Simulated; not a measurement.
# What PBE and PBE0 cost for BH2SF3

BH2SF3 has 7 atoms, and is taken here as neutral and with spin multiplicity 3, which need not be its ground state. A run at the PBE0-D4/def2-TZVP level (173 basis functions) needed 3.8 s, on 4 threads of an Arm Neoverse V2.

Neighbour distances: B–F 1.33 to 1.34 Å, S–H 1.36 Å. No bond of normal length joins BF3 and H2S, which come within 2.71 Å. Single points, computed with an electronic-structure code. Settings: def2-TZVP (173 functions); unrestricted; no search from other starts. Hardware for each run: 4 threads of an Arm Neoverse V2.
- PBE-D4 (started from an earlier run): 2.4 s; energy −723.41294 hartree
- r²SCAN-D4 (started from an earlier run): 5.5 s; energy −723.74372 hartree
- PBE0-D4: 3.8 s; energy −723.44666 hartree

No ratio to PBE-D4 is drawn for r²SCAN-D4 or PBE0-D4, because of different settings or a start from an earlier run.

The PBE0-D4 run was launched with `dft run in.yaml --threads 4 --pin off --events-out ev --progress --plain --max-ram 3916MiB`.

Times are wall-clock times, each measured once on a shared host, where other jobs can slow it. The program was a development build of December 2026, and later builds may differ in speed. Results belong to these settings; their convergence is not shown here.
